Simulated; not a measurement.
# TaMo31S63: results and run times by method

The system is a supercell of composition TaMo31S63 with a charge of −1 per cell. A run at the HSE06 level (95 atoms, 1×1×1 shifted k mesh) needed 23 s, on one NVIDIA H100 GPU and 4 threads of an AMD EPYC 7R13 (Zen 3), building on an earlier run.

Cell: 95 atoms, edges of 12.489, 12.489 and 12.083 Å, angles of 90°, 90° and 120°, 17.18 Å³ per atom. Single points with forces, computed with an electronic-structure code. Settings: no spin polarisation. Each one ran with one NVIDIA H100 GPU and 4 threads of an AMD EPYC 7R13 (Zen 3).

| Method | Basis | k mesh | Gap (eV) | Largest force (eV/Å) | Wall time | Notes |
| --- | --- | --- | --- | --- | --- | --- |
| PBE | PAW (an earlier set), 420 eV | 2×2×2 shifted | 0.95 | 0.045 | 13 s | started from an earlier run; also populations and analysis of states |
| r²SCAN | PAW (an earlier set), 500 eV | 1×1×1 shifted | 1.26 | 0.224 | 4.2 s |  |
| HSE06 | PAW (an earlier set), 420 eV | 1×1×1 shifted | 1.74 | 0.568 | 23 s | started from an earlier run; also populations and analysis of states |

No ratio to PBE is drawn for r²SCAN or HSE06, since the runs differ in settings.

Times are wall-clock times, each measured once on a shared host, where other jobs can slow it. Other jobs may have used the GPU too. The times of the program are those of a development build of December 2026. Gaps lie between the cell's highest filled and lowest empty level on the k mesh. The results hold for the settings shown, and need not be converged.
